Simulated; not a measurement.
# What BLYP and CCSD(T) cost for C2H8BClSe

C2H8BClSe has 13 atoms, and is taken here as neutral and with spin multiplicity 1. A run at the CCSD(T)/def2-TZVPP level (295 basis functions) took 19 min, on 4 threads of an AMD EPYC 7571.

Neighbour distances: B–Cl 1.78 Å, B–C 1.56 Å, Se–H 1.47 Å, C–H 1.09 to 1.10 Å. No bond of normal length joins C2H6BCl and H2Se, which come within 3.20 Å. Single points, run with an electronic-structure code. Hardware for each run: 4 threads of an AMD EPYC 7571.

| Method | Basis | Energy (hartree) | Correlation energy (hartree) | HOMO–LUMO gap (eV) | Dipole (D) | Wall time | Notes |
| --- | --- | --- | --- | --- | --- | --- | --- |
| BLYP-D4 | def2-TZVPP (295 functions) | −2967.71881 | – | 4.59 | – | 11 s |  |
| revPBE-D4 | def2-TZVPP (295 functions) | −2967.44799 | – | 4.63 | – | 8.5 s |  |
| B97M-V | def2-TZVPP (295 functions) | −2967.19920 | – | 5.38 | – | 34 s |  |
| r²SCAN-D4 | def2-TZVPP (295 functions) | −2967.62866 | – | 5.23 | 0.94 | 20 s | also forces |
| HSE06-D4 | def2-TZVPP (295 functions) | −2967.15810 | – | 5.94 | – | 15 s |  |
| PBE0-D4 | def2-TZVPP (295 functions) | −2967.17096 | – | 6.72 | – | 16 s |  |
| ωB97X-V | def2-TZVPP (295 functions) | −2967.42096 | – | 11.27 | – | 25 s |  |
| PBE-QIDH | def2-TZVPP (295 functions) | −2966.74962 | – | – | – | 20 s | 17 frozen orbitals |
| MP2 | def2-QZVPP (570 functions) | −2965.88515 | −1.29213 | – | – | 1.7 min | 17 frozen orbitals |
| RPA@PBE | def2-TZVPP (295 functions) | −2966.03347 | −1.56406 | – | – | 17 s | 17 frozen orbitals |
| CCSD(T) | def2-TZVPP (295 functions) | −2965.56748 | −1.03941 | – | – | 19 min | 17 frozen orbitals |

On like hardware and at like settings, PBE-QIDH/def2-TZVPP took about 1.8 times as long as BLYP-D4/def2-TZVPP, RPA@PBE/def2-TZVPP about 1.5 times and CCSD(T)/def2-TZVPP about 110 times. No ratio to BLYP-D4/def2-TZVPP is drawn for r²SCAN-D4/def2-TZVPP or MP2/def2-QZVPP, since the runs differ in settings.

The CCSD(T)/def2-TZVPP run was launched with `dft run in.yaml --threads 4 --pin off --events-out ev --progress --plain --max-ram 11315MiB`.

Each time is the wall time of a single run on a shared host, where other jobs can slow it. The times of the program are those of a development build of December 2026. Unless noted, its times include a search for a lower state from other starts. The results hold for the settings shown, and need not be converged.
